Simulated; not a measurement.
# AsHO: results and run times by method

AsHO has 3 atoms, and is taken here with a charge of +1 and with spin multiplicity 2. A run at the CCSD(T)/def2-QZVPP level (176 basis functions) took 29 min, on 1 thread of an Arm Neoverse V1.

Neighbour distances: As–O 1.78 Å, O–H 0.96 Å. Single points, computed with an electronic-structure code. Settings: def2-QZVPP (176 functions). Each run used 1 thread of an Arm Neoverse V1.

| Method | Energy (hartree) | Correlation energy (hartree) | Wall time | Notes |
| --- | --- | --- | --- | --- |
| BLYP | −2311.49727 | – | 12 s | unrestricted |
| PBE | −2311.03296 | – | 11 s | unrestricted |
| B97M-V | −2310.99626 | – | 44 s | unrestricted |
| r²SCAN | −2311.38792 | – | 26 s | unrestricted |
| HF | −2309.41308 | – | 28 s | unrestricted |
| B3LYP | −2311.48158 | – | 9.5 s | unrestricted |
| PBE0 | −2311.08273 | – | 9.5 s | unrestricted |
| ωB97M-V | −2311.29199 | – | 48 s | unrestricted |
| B2PLYP | −2310.98918 | – | 24 s | 15 frozen orbitals; unrestricted |
| CCSD(T) | −2309.79770 | −0.38952 | 29 min | 15 frozen orbitals; restricted open-shell |

No ratio to PBE is drawn for the higher levels, because of different settings or searches for a lower state.

The CCSD(T) run was launched with `dft run in.yaml --threads 1 --pin off --events-out ev --progress --plain --max-ram 2393MiB`.

Each time is the wall time of a single run on a host shared with other jobs, which makes it rough. The times of the program are those of a development build of December 2026. Unless noted, its times include a search for a lower state from other starts. The results hold for the settings shown, and need not be converged.
